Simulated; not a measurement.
# What PBE and CCSD(T) cost for ZnBH3S

ZnBH3S has 6 atoms, and is taken here with a charge of +1 and with spin multiplicity 2. A run at the CCSD(T)/def2-QZVPP level (317 basis functions) took 53 s, on one NVIDIA H100 GPU and 2 threads of an AMD EPYC 7R13 (Zen 3). Every run below took under a minute.

Neighbour distances: Zn–S 2.19 Å, B–S 1.78 Å, Zn–H 1.53 Å, B–H 1.19 to 1.20 Å. Single points, run with an electronic-structure code. Settings: unrestricted.

| Method | Basis | Energy (hartree) | Correlation energy (hartree) | Wall time | Hardware | Notes |
| --- | --- | --- | --- | --- | --- | --- |
| PBE-D4 | def2-TZVPP (179 functions) | −2203.44536 | – | 6.0 s | 2 threads, AMD EPYC 7R13 (Zen 3) |  |
| r²SCAN-D4 | def2-TZVPP (179 functions) | −2203.86640 | – | 15 s | 2 threads, AMD EPYC 7R13 (Zen 3) |  |
| B3LYP-D4 | def2-TZVPP (179 functions) | −2204.00445 | – | 15 s | 2 threads, AMD EPYC 7R13 (Zen 3) |  |
| PBE0-D4 | def2-TZVPP (179 functions) | −2203.49653 | – | 15 s | 2 threads, AMD EPYC 7R13 (Zen 3) |  |
| ωB97M-V | def2-TZVPP (179 functions) | −2203.77547 | – | 45 s | 2 threads, AMD EPYC 7R13 (Zen 3) |  |
| B2PLYP | def2-TZVPP (179 functions) | −2203.48097 | – | 33 s | 2 threads, AMD EPYC 7R13 (Zen 3) | 15 frozen orbitals |
| CCSD(T) | def2-TZVPP (179 functions) | −2202.23836 | −0.75750 | 11 s | 1 × NVIDIA H100 + 2 threads, AMD EPYC 7R13 (Zen 3) | 15 frozen orbitals |
| CCSD(T) | def2-QZVPP (317 functions) | −2202.34564 | −0.81049 | 53 s | 1 × NVIDIA H100 + 2 threads, AMD EPYC 7R13 (Zen 3) | 15 frozen orbitals |

No ratio to PBE-D4/def2-TZVPP is drawn for the higher levels, because of different hardware or settings or searches for a lower state.

The CCSD(T)/def2-QZVPP run was launched with `dft run in.yaml --threads 2 --pin off --events-out ev --progress --plain --max-ram 32768MiB --backend cuda --devices 0, --max-vram 18GiB`.

Each time is the wall time of a single run on a shared host, where other jobs can slow it. Other jobs may have used the GPU too. The times of the program are those of a development build of December 2026. Unless noted, its times include a search for a lower state from other starts. Results belong to these settings; their convergence is not shown here.
